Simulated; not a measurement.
# InGa7As8: results and run times by method

The system is a periodic cell of composition InGa7As8. A run at the HSE06 level (64 atoms, 1×1×1 shifted k mesh) finished in 45 s, on one NVIDIA GB200 GPU and 8 threads of an Arm Neoverse V2. Every run below took under a minute.

Cell: 64 atoms, edges of 11.428 Å, angles of 90°, 23.32 Å³ per atom. Single point with forces, populations and analysis of states, run with an electronic-structure code. Settings: plane waves to 420 eV with PAW; a 1×1×1 shifted k mesh; no spin polarisation; symmetry off. HSE06 took 45 s on one NVIDIA GB200 GPU and 8 threads of an Arm Neoverse V2. Result: largest force 0.048 eV/Å.

At one k point in this cell, the results of HSE06 may be off.

Starting cell: 64 atoms, space group P1, edges of 11.423 Å, angles of 90°, 23.29 Å³ per atom. Relaxation of the atoms and part of the cell, computed with an electronic-structure code. Further output: populations. Settings: plane waves to 420 eV with PAW; a 1×1×1 shifted k mesh; no spin polarisation; symmetry off. PBEsol took 4.8 s on one NVIDIA GB200 GPU and 8 threads of an Arm Neoverse V2. Result: relaxed volume 23.32 Å³/atom, gap 1.18 eV.

The HSE06 run was launched with `dft run in.yaml --threads 8 --pin off --max-ram 118750MiB --runs-dir r --events-out ev --progress --plain --backend cuda --devices 0, --max-vram 170GiB`.

Each time is the wall time of a single run on a host shared with other jobs, which makes it rough. Other jobs may have used the GPU too. The program was a development build of December 2026, and later builds may differ in speed. Gaps are read on the k mesh, which can miss the band edges. Results belong to these settings; their convergence is not shown here.
